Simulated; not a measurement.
# CBrClF2: results and run times by method

CBrClF2 (SMILES ClBr.F[C]F) has 5 atoms, and is taken here as neutral and with spin multiplicity 1. A run at the r²SCAN-D4/def2-SVP level (92 basis functions) needed 1.7 s, on 1 thread of an Intel Xeon Platinum 8488C (Sapphire Rapids). Every run below took under ten seconds.

Neighbour distances: Br–Cl 2.12 Å, C–F 1.30 Å. No bond of normal length joins CF2 and BrCl, which come within 3.22 Å. Single points, run with an electronic-structure code. Each run used 1 thread of an Intel Xeon Platinum 8488C (Sapphire Rapids).
- r²SCAN-D4 (def2-SVP, 92 functions; no search from other starts): 1.7 s; energy −3271.23709 hartree
- HF (STO-3G, 42 functions): 0.32 s; energy −3232.62280 hartree

No cost ratio is given, since the runs differ in settings.

The r²SCAN-D4/def2-SVP run was launched with `dft run input.yaml --threads 1 --pin off --max-ram 2610MiB --events-out events.jsonl --progress --plain --runs-dir runs`.

Each time is the wall time of a single run on a host shared with other jobs, which makes it rough. The program was a development build of December 2026, and later builds may differ in speed. Unless noted, its times include a search for a lower state from other starts. Results belong to these settings; their convergence is not shown here.
